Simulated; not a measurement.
Timings for SnSiH5: PBE, CCSD(T) and more

SnSiH5 (SMILES [SiH3][SnH2+]) has 7 atoms, and is taken here with a charge of +1 and with spin multiplicity 1. A run at the CCSD(T)/def2-TZVPP level (162 basis functions) needed 44 s, on 2 threads of an Intel Xeon at 2.5 GHz.

Neighbour distances: Sn–Si 2.59 Å, Sn–H 1.70 Å, Si–H 1.48 Å. Single points, run with an electronic-structure code. Settings: def2-TZVPP (162 functions); core potential. Each one ran with 2 threads of an Intel Xeon at 2.5 GHz.

Method     Energy (hartree)  Correlation energy (hartree)  HOMO–LUMO gap (eV)  Wall time  Notes
PBE-D4     −506.33307        –                             –                   5.5 s
r²SCAN-D4  −506.54258        –                             –                   7.5 s
B3LYP-D4   −506.60261        –                             –                   8.0 s
PBE0-D4    −506.37597        –                             5.03                7.6 s
ωB97M-V    −506.40536        –                             –                   19 s
CCSD(T)    −505.39867        −0.47421                      –                   44 s       9 frozen orbitals

At the same numerical settings on the same kind of machine, r²SCAN-D4 took about 1.4 times as long as PBE-D4, ωB97M-V about 3.4 times and CCSD(T) about 8.0 times. No ratio to PBE-D4 is drawn for B3LYP-D4, because of possibly different loads on the hosts.

The CCSD(T) run was launched with:
    dft run in.yaml --threads 2 --pin off --events-out ev --progress --plain --max-ram 4352MiB

Each time is the wall time of a single run on a host shared with other jobs, which makes it rough. The program was a development build of December 2026, and later builds may differ in speed. Unless noted, its times include a search for a lower state from other starts. The results hold for the settings shown, and need not be converged.
